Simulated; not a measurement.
# Timings for NaSbO2: PBE, HSE06 and more

The system is a crystal of composition NaSbO2. A run at the HSE06 level (8 atoms, 4×4×4 k mesh) needed 99 s, on one NVIDIA H100 GPU and 2 threads of an AMD EPYC 7R13 (Zen 3). Every run below took under five minutes.

Cell: 8 atoms, space group I4_1/amd, edges of 5.971 Å, angles of 133.6°, 133.6° and 67.8°, 13.73 Å³ per atom. Single points with forces, stress and bands on a path, run with an electronic-structure code. Settings: no spin polarisation.
- PBE (plane waves to 420 eV with PAW; 8×8×8 mesh): 12 s on 2 threads of an AMD EPYC 7R13 (Zen 3); gap 0.12 eV, pressure 3.5 GPa, largest force 0.061 eV/Å
- r²SCAN (plane waves to 500 eV with PAW; 8×8×8 mesh): 17 s on 2 threads of an AMD EPYC 7R13 (Zen 3); gap 0.21 eV, pressure 0.0 GPa, largest force 0.001 eV/Å
- HSE06 (plane waves to 420 eV with PAW; 4×4×4 mesh): 99 s on one NVIDIA H100 GPU and 2 threads of an AMD EPYC 7R13 (Zen 3); gap 0.58 eV, pressure −0.2 GPa, largest force 0.176 eV/Å

No ratio to PBE is drawn for r²SCAN or HSE06, since the runs differ in hardware or settings.

Starting cell: 8 atoms, space group I4_1/amd, edges of 6.072 Å, angles of 134°, 134° and 67.1°, 14.26 Å³ per atom. Relaxation of cell and atoms, run with an electronic-structure code. Further output: fields on a grid. Settings: plane waves to 500 eV with PAW; an 8×8×8 k mesh; no spin polarisation. r²SCAN took 74 s on 2 threads of an AMD EPYC 7R13 (Zen 3). Result: relaxed volume 13.73 Å³/atom, gap 0.21 eV.

The r²SCAN (relaxation) run was launched with `dft run input.yaml --threads 2 --pin off --max-ram 29491MiB --backend cpu --events-out ev --progress --plain --runs-dir out`.

Each time is the wall time of a single run on a shared host, where other jobs can slow it. Other jobs may have used the GPU too. The times of the program are those of a development build of December 2026. Gaps are read on the k mesh, which can miss the band edges. The results hold for the settings shown, and need not be converged.
